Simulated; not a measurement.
# How long does CCSD(T) take for CH2BOSe?

CH2BOSe has 6 atoms, and is taken here with a charge of +1 and with spin multiplicity 1. A run at the CCSD(T)/def2-TZVPP level (169 basis functions) took 23 s, on 2 threads of an AMD EPYC 9R45 (Zen 5).

Neighbour distances include: C–Se 1.62 Å, B–O 1.32 Å, B–C 1.59 Å, O–H 0.96 Å. Single points, run with an electronic-structure code. Settings: def2-TZVPP (169 functions). Hardware for each run: 2 threads of an AMD EPYC 9R45 (Zen 5).
- PBE-D4: 0.65 s; energy −2540.17101 hartree
- r²SCAN-D4: 1.2 s; energy −2540.60478 hartree
- B3LYP-D4: 1.1 s; energy −2540.73953 hartree
- PBE0-D4: 1.0 s; energy −2540.24286 hartree, HOMO–LUMO gap 5.40 eV
- ωB97M-V: 3.1 s; energy −2540.51023 hartree
- CCSD(T) (12 frozen orbitals): 23 s; energy −2538.98538 hartree, correlation energy −0.78590 hartree

On like hardware and at like settings, ωB97M-V took about 2.4 times as long as r²SCAN-D4, and CCSD(T) about 18 times.

The CCSD(T) run was launched with `dft run in.yaml --threads 2 --pin off --events-out ev --progress --plain --max-ram 4352MiB`.

Each time is the wall time of a single run on a host shared with other jobs, which makes it rough. The program was a development build of December 2026, and later builds may differ in speed. Unless noted, its times include a search for a lower state from other starts. The results hold for the settings shown, and need not be converged.
